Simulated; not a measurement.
# BSiOF2: results and run times by method

BSiOF2 (SMILES F[B-]1(F)O[Si]1) has 5 atoms, and is taken here with a charge of −1 and with spin multiplicity 1. A run at the CCSD(T)/def2-SVPD level (113 basis functions) needed 9.3 s, on 2 threads of an Arm Neoverse V2. Every run below took under ten seconds.

Neighbour distances: Si–O 1.73 Å, B–Si 2.03 Å, B–F 1.41 Å, B–O 1.44 Å. Single points, computed with an electronic-structure code. Hardware for each run: 2 threads of an Arm Neoverse V2.
- MP2 (def2-TZVPPD, 205 functions; 9 frozen orbitals): 3.3 s; energy −588.59173 hartree, correlation energy −0.95377 hartree
- CCSD(T) (def2-SVPD, 113 functions; 9 frozen orbitals): 9.3 s; energy −587.98812 hartree, correlation energy −0.80711 hartree

No ratio is drawn from the two times, since the runs differ in settings.

Another geometry was used too. Neighbour distances: Si–O 1.72 Å, B–Si 1.93 Å, B–F 1.43 Å, B–O 1.44 Å. Single point, computed with an electronic-structure code. Settings: def2-SVPD (113 functions); no search from other starts. r²SCAN-D4 took 1.4 s on 2 threads of an Arm Neoverse V2. Result: energy −588.95546 hartree.

The CCSD(T)/def2-SVPD run was launched with `dft run input.yaml --threads 2 --pin off --max-ram 4350MiB --events-out events.jsonl --progress --plain --runs-dir runs`.

Times are wall-clock times, each measured once on a host shared with other jobs, which makes it rough. The times of the program are those of a development build of December 2026. Unless noted, its times include a search for a lower state from other starts. The results hold for the settings shown, and need not be converged.
